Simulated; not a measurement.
# The cost of calculations on NiI

The system is a crystal of composition NiI. A relaxation of cell and atoms at the r²SCAN level (4 atoms, 12×12×8 k mesh) took 12 min, on 1 thread of a virtual AMD Turin (Zen 5).

Starting cell: 4 atoms, space group P6_3mc, edges of 4.056, 4.056 and 6.872 Å, angles of 90°, 90° and 120°, 24.47 Å³ per atom. Relaxations of cell and atoms, computed with an electronic-structure code. Settings: a 12×12×8 k mesh.
- PBE (plane waves to 420 eV with PAW; no spin polarisation): 72 s on 1 thread of an Intel Xeon 6975P-C (Granite Rapids); relaxed volume 24.66 Å³/atom, no gap
- r²SCAN (plane waves to 500 eV with PAW; spin-polarised; also populations): 12 min on 1 thread of a virtual AMD Turin (Zen 5); relaxed volume 25.18 Å³/atom, no gap, net moment 1.99 μB

No ratio is drawn from the two times, since the runs differ in hardware and settings.

The r²SCAN run was launched with `dft run input.yaml --threads 1 --pin off --max-ram 3072MiB --backend cpu --events-out ev --progress --plain --runs-dir out`.

Each time is the wall time of a single run on a host shared with other jobs, which makes it rough. The times of the program are those of a development build of December 2026. With spin, its times can include a search for a lower state. Some runs may not have reached the lowest state. Results belong to these settings; their convergence is not shown here.
